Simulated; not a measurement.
# How long does r²SCAN take for ZrH2S2Cl2?

ZrH2S2Cl2 has 7 atoms, and is taken here as neutral and with spin multiplicity 1. A run at the r²SCAN-D4/def2-SVP level (113 basis functions) took 3.6 s, on 2 threads of an Arm Neoverse V1. Every run below took under ten seconds.

Neighbour distances: Zr–Cl 2.29 to 2.69 Å, Zr–S 2.31 to 2.48 Å, Cl–H 1.28 Å, S–H 1.35 Å. Single points, computed with an electronic-structure code. Each run used 2 threads of an Arm Neoverse V1.
- r²SCAN-D4 (def2-SVP, 113 functions; no search from other starts; core potential): 3.6 s; energy −1764.57542 hartree, HOMO–LUMO gap 2.30 eV
- HF (STO-3G, 65 functions): 0.79 s; energy −5200.09069 hartree

No cost ratio is given, since the runs differ in settings.

The r²SCAN-D4/def2-SVP run was launched with `dft run input.yaml --threads 2 --pin off --max-ram 5220MiB --events-out events.jsonl --progress --plain --runs-dir runs`.

Each time is the wall time of a single run on a shared host, where other jobs can slow it. The times of the program are those of a development build of December 2026. Unless noted, its times include a search for a lower state from other starts. The results hold for the settings shown, and need not be converged.
